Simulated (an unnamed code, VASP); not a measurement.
# What revPBE and r²SCAN0 cost for Cs

The system is a crystal of composition Cs. A run at the r²SCAN0 level (1 atom, 4×4×4 k mesh) took 5.3 min in VASP, with 1 MPI rank on an Intel Xeon Platinum 8375C (Ice Lake).

Cell: 1 atom, space group Fm-3m, edges of 5.591 Å, angles of 60°, 123.60 Å³ per atom. Single points, computed with VASP 6.6.1. Settings: no spin polarisation.

| Method | Basis | k mesh | Gap (eV) | Pressure (GPa) | Wall time | Hardware | Notes |
| --- | --- | --- | --- | --- | --- | --- | --- |
| revPBE | PAW (Cs_sv), 520 eV | 8×8×8 | none | 0.1 | 30 s | 1 MPI rank, Intel Xeon Platinum 8488C (Sapphire Rapids) |  |
| r²SCAN | PAW (Cs_sv), 550 eV | 4×4×4 | none | 0.0 | 91 s | 1 MPI rank, Intel Xeon (Emerald Rapids) |  |
| r²SCAN0 | PAW (Cs_sv), 440 eV | 4×4×4 | none | 0.0 | 5.3 min | 1 MPI rank, Intel Xeon Platinum 8375C (Ice Lake) | also fields on a grid |

No ratio to revPBE is drawn for r²SCAN or r²SCAN0, since the runs differ in hardware and settings. The times of r²SCAN and r²SCAN0 include a first step with PBE, which took 12 s and 6.2 s.

Starting cell: 3 atoms, space group P6/mmm, edges of 8.546, 8.546 and 5.239 Å, angles of 90°, 90° and 120°, 110.45 Å³ per atom. Relaxations of cell and atoms, run with the unnamed code. Settings: a 5×5×6 k mesh; no spin polarisation.

| Method | Basis | Relaxed volume (Å³/atom) | Gap (eV) |
| --- | --- | --- | --- |
| LDA | PAW (another set), 420 eV | 96.09 | none |
| r²SCAN | PAW (another set), 500 eV | 124.11 | none |

Each step of the r²SCAN0 run was launched with `mpirun -np 1 vasp_std > vasp.out`.

Each time is the wall time of a single run on a shared host, where other jobs can slow it. The unnamed code was a development build of December 2026. Results belong to these settings; their convergence is not shown here.
